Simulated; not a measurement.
# Timings for C2HAlN: r²SCAN, CCSD(T) and more

C2HAlN (SMILES N#C[CH+][Al]) has 5 atoms, and is taken here with a charge of +1 and with spin multiplicity 3, which need not be its ground state. A run at the CCSD(T)/def2-TZVPP level (149 basis functions) took 75 s, on 1 thread of an Intel Xeon at 2.5 GHz (Skylake/Cascade Lake). Every run below took under five minutes.

Neighbour distances: Al–C 1.96 Å, C–N 1.18 Å, C–C 1.37 Å, C–H 1.10 Å. Single points, run with an electronic-structure code. Settings: unrestricted. Each run used 1 thread of an Intel Xeon at 2.5 GHz (Skylake/Cascade Lake).

| Method | Basis | Energy (hartree) | Correlation energy (hartree) | Wall time | Notes |
| --- | --- | --- | --- | --- | --- |
| PBE0 | def2-TZVPD (163 functions) | −373.37362 | – | 17 s | also forces |
| CCSD(T) | def2-TZVPP (149 functions) | −372.92929 | −0.52693 | 75 s | 8 frozen orbitals |

No cost ratio is given, since the runs differ in settings. ⟨S²⟩ of the unrestricted determinant reaches 2.30, against 2.00 for a pure spin state.

Another geometry was used too. Neighbour distances: Al–C 1.97 Å, C–N 1.16 Å, C–C 1.37 Å, C–H 1.10 Å. Single point, run with an electronic-structure code. Settings: def2-SVP (65 functions); unrestricted; no search from other starts. r²SCAN-D4 took 3.6 s on 1 thread of an Intel Xeon at 2.5 GHz (Skylake/Cascade Lake). Result: energy −373.30947 hartree.

The CCSD(T)/def2-TZVPP run was launched with `dft run input.yaml --threads 1 --pin off --max-ram 2610MiB --events-out events.jsonl --progress --plain --runs-dir runs`.

Each time is the wall time of a single run on a host shared with other jobs, which makes it rough. The times of the program are those of a development build of December 2026. Unless noted, its times include a search for a lower state from other starts. Results belong to these settings; their convergence is not shown here.
